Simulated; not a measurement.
# Timings for Si16C15: r²SCAN and HSE06

The system is a supercell of composition Si16C15 with a charge of −3 per cell. A run at the HSE06 level (31 atoms, 1×1×1 shifted k mesh) needed 11 s, on one NVIDIA H100 GPU and 4 threads of an AMD EPYC 7R13 (Zen 3). Every run below took under a minute.

Cell: 31 atoms, edges of 6.156, 6.156 and 10.076 Å, angles of 90°, 90° and 120°, 10.67 Å³ per atom. Single points with forces, populations and analysis of states, computed with an electronic-structure code. Settings: a 1×1×1 shifted k mesh; spin-polarised; symmetry off.
- r²SCAN (plane waves to 500 eV with PAW): 17 s on 4 threads of an AMD EPYC 7R13 (Zen 3); gap 1.18 eV, largest force 0.185 eV/Å, net moment 1.00 μB
- HSE06 (plane waves to 420 eV with PAW): 11 s on one NVIDIA H100 GPU and 4 threads of an AMD EPYC 7R13 (Zen 3); largest force 0.124 eV/Å

No ratio is drawn from the two times, since the runs differ in hardware and settings. At one k point in this cell, the results of HSE06 may be off.

The HSE06 run was launched with `dft run in.yaml --threads 4 --pin off --max-ram 42750MiB --runs-dir r --events-out ev --progress --plain --backend cuda --devices 0, --max-vram 37GiB`.

Times are wall-clock times, each measured once on a host shared with other jobs, which makes it rough. Other jobs may have used the GPU too. The program was a development build of December 2026, and later builds may differ in speed. With spin, its times can include a search for a lower state. Gaps lie between the cell's highest filled and lowest empty level on the k mesh. The 1×1×1 mesh is coarse, and a denser one would cost more. Results belong to these settings; their convergence is not shown here.
